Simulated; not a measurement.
# C4H2ClFN2 at 3 levels of theory: results, times and hardware

C4H2ClFN2 (SMILES Fc1cncnc1Cl) has 10 atoms, and is taken here as neutral and with spin multiplicity 1. A run at the CCSD(T)/def2-SVP level (126 basis functions) finished in 43 s, on 2 threads of an Arm Neoverse V1. Every run below took under a minute.

Neighbour distances include: C–Cl 1.72 Å, C–F 1.32 Å, C–N 1.31 to 1.33 Å, C–C 1.39 to 1.40 Å. Single points, run with an electronic-structure code. Each run used 2 threads of an Arm Neoverse V1.
- MP2 (def2-TZVPP, 287 functions; 12 frozen orbitals): 18 s; energy −822.03821 hartree, correlation energy −1.43588 hartree
- CCSD(T) (def2-SVP, 126 functions; 12 frozen orbitals): 43 s; energy −821.23315 hartree, correlation energy −1.21355 hartree

No ratio is drawn from the two times, since the runs differ in settings.

Another geometry was used too. Neighbour distances include: C–Cl 1.71 Å, C–F 1.34 Å, C–N 1.32 Å, C–C 1.39 to 1.40 Å. Single point, run with an electronic-structure code. Settings: def2-SVP (126 functions); no search from other starts. r²SCAN-D4 took 2.5 s on 2 threads of an Arm Neoverse V2. Result: energy −822.52613 hartree.

The CCSD(T)/def2-SVP run was launched with `dft run input.yaml --threads 2 --pin off --max-ram 5220MiB --events-out events.jsonl --progress --plain --runs-dir runs`.

Each time is the wall time of a single run on a host shared with other jobs, which makes it rough. The program was a development build of December 2026, and later builds may differ in speed. Unless noted, its times include a search for a lower state from other starts. The results hold for the settings shown, and need not be converged.
